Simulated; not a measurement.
# Timings for CH7FGeOSi: r²SCAN and ωB97X-V

CH7FGeOSi (SMILES CO[SiH](F)[GeH3]) has 12 atoms, and is taken here as neutral and with spin multiplicity 3, which need not be its ground state. A run at the ωB97X-V/cc-pVTZ level (265 basis functions) needed 71 s, on 4 threads of an Arm Neoverse V1. Every run below took under five minutes.

Neighbour distances include: Ge–Si 2.37 Å, Si–F 1.60 Å, Si–O 1.63 Å, C–O 1.41 Å. Single point with forces, run with an electronic-structure code. Settings: cc-pVTZ (265 functions); unrestricted. ωB97X-V took 71 s on 4 threads of an Arm Neoverse V1. Result: energy −2583.55772 hartree, dipole 1.48 D.

Another geometry was used too. Neighbour distances include: Ge–Si 2.30 Å, Si–F 1.62 Å, Si–O 1.61 Å, C–O 1.40 Å. Single point, run with an electronic-structure code. Settings: def2-SVP (127 functions); unrestricted; no search from other starts. r²SCAN-D4 took 5.4 s on 2 threads of an Intel Xeon Platinum 8375C (Ice Lake). Result: energy −2583.07399 hartree.

The ωB97X-V/cc-pVTZ run was launched with `dft run in.yaml --threads 4 --pin off --events-out ev --progress --plain --max-ram 11315MiB`.

Each time is the wall time of a single run on a host shared with other jobs, which makes it rough. The program was a development build of December 2026, and later builds may differ in speed. Unless noted, its times include a search for a lower state from other starts. Results belong to these settings; their convergence is not shown here.
